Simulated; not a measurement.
# How long does CCSD(T) take for C7H12O2?

C7H12O2 (SMILES C=CCCC(=O)OCC) has 21 atoms, and is taken here as neutral and with spin multiplicity 1. A run at the CCSD(T)/def2-TZVPP level (447 basis functions) took 42 s, on one NVIDIA H100 GPU and 4 threads of an AMD EPYC 7R13 (Zen 3). Every run below took under a minute.

Neighbour distances: C–O 1.20 to 1.43 Å, C–C 1.33 to 1.52 Å, C–H 1.08 to 1.10 Å. Single points, computed with an electronic-structure code. Each one ran with one NVIDIA H100 GPU and 4 threads of an AMD EPYC 7R13 (Zen 3).

| Method | Basis | Energy (hartree) | Correlation energy (hartree) | HOMO–LUMO gap (eV) | Dipole (D) | Wall time | Notes |
| --- | --- | --- | --- | --- | --- | --- | --- |
| LDA | def2-TZVPP (447 functions) | −420.94225 | – | 5.35 | – | 4.6 s |  |
| BLYP-D4 | def2-TZVPP (447 functions) | −424.44903 | – | 5.36 | – | 5.5 s |  |
| B97M-V | def2-TZVPP (447 functions) | −424.54535 | – | 5.94 | – | 6.0 s |  |
| r²SCAN-D4 | def2-TZVPP (447 functions) | −424.34204 | – | 5.90 | 1.89 | 3.8 s | also forces |
| HSE06-D4 | def2-TZVPP (447 functions) | −424.07191 | – | 6.83 | – | 3.5 s |  |
| PBE0-D4 | def2-TZVPP (447 functions) | −424.09630 | – | 7.61 | – | 3.6 s |  |
| r²SCANh-D4 | def2-TZVPP (447 functions) | −424.32147 | – | 6.71 | – | 4.3 s |  |
| PBE-QIDH | def2-TZVPP (447 functions) | −424.02082 | – | – | – | 6.5 s | 9 frozen orbitals |
| MP2 | def2-QZVPP (873 functions) | −423.71536 | −1.74067 | – | – | 9.5 s | 9 frozen orbitals |
| RPA@PBE | def2-TZVPP (447 functions) | −424.49267 | −2.63400 | – | – | 10 s | 9 frozen orbitals |
| CCSD(T) | def2-TZVPP (447 functions) | −423.71852 | −1.76292 | – | – | 42 s | 9 frozen orbitals |

No ratio to LDA/def2-TZVPP is drawn for the higher levels, because of different settings or a GPU on a shared host.

The CCSD(T)/def2-TZVPP run was launched with `dft run in.yaml --threads 4 --pin off --events-out ev --progress --plain --max-ram 66560MiB --backend cuda --devices 0, --max-vram 37GiB`.

Times are wall-clock times, each measured once on a shared host, where other jobs can slow it. Other jobs may have used the GPU too. The times of the program are those of a development build of December 2026. Unless noted, its times include a search for a lower state from other starts. Results belong to these settings; their convergence is not shown here.
